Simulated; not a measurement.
# The cost of calculations on CH3AlClGe

CH3AlClGe has 7 atoms, and is taken here with a charge of +1 and with spin multiplicity 1. A run at the CCSD(T)/def2-SVP level (97 basis functions) needed 11 s, on 1 thread of an Intel Xeon Platinum 8259CL (Cascade Lake). Every run below took under a minute.

Neighbour distances include: Ge–Cl 2.42 Å, Al–Ge 2.56 Å, Al–Cl 2.34 Å, Al–C 1.93 Å. Single points, computed with an electronic-structure code. Each one ran with 1 thread of an Intel Xeon Platinum 8259CL (Cascade Lake).

| Method | Basis | Energy (hartree) | Correlation energy (hartree) | Wall time | Notes |
| --- | --- | --- | --- | --- | --- |
| MP2 | def2-TZVPP (205 functions) | −2816.87210 | −0.63857 | 14 s | 20 frozen orbitals |
| CCSD(T) | def2-SVP (97 functions) | −2816.25902 | −0.57738 | 11 s | 20 frozen orbitals |

No cost ratio is given, since the runs differ in settings.

The CCSD(T)/def2-SVP run was launched with `dft run input.yaml --threads 1 --pin off --max-ram 2610MiB --events-out events.jsonl --progress --plain --runs-dir runs`.

Times are wall-clock times, each measured once on a shared host, where other jobs can slow it. The program was a development build of December 2026, and later builds may differ in speed. Unless noted, its times include a search for a lower state from other starts. Results belong to these settings; their convergence is not shown here.
